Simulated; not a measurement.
# The cost of calculations on C4H10BN

C4H10BN (SMILES CC1=C[BH2-][NH2+]C1) has 16 atoms, and is taken here as neutral and with spin multiplicity 1. A run at the r²SCAN-D4/def2-SVP level (134 basis functions) needed 1.7 s, on 4 threads of an Arm Neoverse V1.

Neighbour distances include: C–N 1.48 Å, C–C 1.33 to 1.51 Å, B–N 1.67 Å, B–C 1.59 Å. Single points, computed with an electronic-structure code. Each run used 4 threads of an Arm Neoverse V1.

| Method | Basis | Energy (hartree) | Wall time | Notes |
| --- | --- | --- | --- | --- |
| r²SCAN-D4 | def2-SVP (134 functions) | −237.71148 | 1.7 s | no search from other starts |
| HF | STO-3G (40 functions) | −233.56341 | 0.16 s |  |

No cost ratio is given, since the runs differ in settings.

The r²SCAN-D4/def2-SVP run was launched with `dft run input.yaml --threads 4 --pin off --max-ram 7830MiB --events-out events.jsonl --progress --plain --runs-dir runs`.

Times are wall-clock times, each measured once on a host shared with other jobs, which makes it rough. The program was a development build of December 2026, and later builds may differ in speed. Unless noted, its times include a search for a lower state from other starts. Results belong to these settings; their convergence is not shown here.
